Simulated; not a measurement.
# What HF and r²SCAN cost for BSi2NH8O2

BSi2NH8O2 (SMILES N[SiH2]OBO[SiH3]) has 14 atoms, and is taken here as neutral and with spin multiplicity 1. A run at the r²SCAN-D4/def2-SVP level (132 basis functions) took 2.5 s, on 2 threads of an Arm Neoverse V2. Every run below took under ten seconds.

Neighbour distances include: Si–O 1.61 to 1.62 Å, Si–N 1.72 Å, B–O 1.33 Å, Si–H 1.46 to 1.47 Å. Single points, run with an electronic-structure code. Each one ran with 2 threads of an Arm Neoverse V2.

| Method | Basis | Energy (hartree) | HOMO–LUMO gap (eV) | Wall time | Notes |
| --- | --- | --- | --- | --- | --- |
| r²SCAN-D4 | def2-SVP (132 functions) | −813.48964 | 6.08 | 2.5 s | no search from other starts |
| HF | STO-3G (46 functions) | −801.83309 | – | 0.20 s |  |

No ratio is drawn from the two times, since the runs differ in settings.

The r²SCAN-D4/def2-SVP run was launched with `dft run input.yaml --threads 2 --pin off --max-ram 6090MiB --events-out events.jsonl --progress --plain --runs-dir runs`.

Times are wall-clock times, each measured once on a host shared with other jobs, which makes it rough. The program was a development build of December 2026, and later builds may differ in speed. Unless noted, its times include a search for a lower state from other starts. The results hold for the settings shown, and need not be converged.
